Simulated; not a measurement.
# CH5In: results and run times by method

CH5In has 7 atoms, and is taken here with a charge of −1 and with spin multiplicity 2. A run at the RPA@wPBEh/def2-SVP level (65 basis functions) took 17 s, on 1 thread of an Arm Neoverse V2. Every run below took under a minute.

Neighbour distances: In–C 2.15 Å, In–H 1.73 Å, C–H 1.09 Å. Single point, computed with an electronic-structure code. Settings: def2-SVP (65 functions); unrestricted; core potential. RPA@wPBEh (5 frozen orbitals) took 17 s on 1 thread of an Arm Neoverse V2. Result: energy −230.31150 hartree, correlation energy −0.43588 hartree.

Another geometry was used too. Neighbour distances: In–C 2.17 Å, In–H 1.74 Å, C–H 1.10 Å. Single point, run with an electronic-structure code. Settings: def2-TZVPD (138 functions); unrestricted; no search from other starts; core potential. PBE0 took 4.2 s on 1 thread of an Arm Neoverse V1. Result: energy −231.17489 hartree.

The RPA@wPBEh/def2-SVP run was launched with `dft run in.yaml --threads 1 --pin off --max-ram 2610MiB --events-out events.jsonl --progress --plain --runs-dir runs`.

Each time is the wall time of a single run on a shared host, where other jobs can slow it. The times of the program are those of a development build of December 2026. Unless noted, its times include a search for a lower state from other starts. Results belong to these settings; their convergence is not shown here.
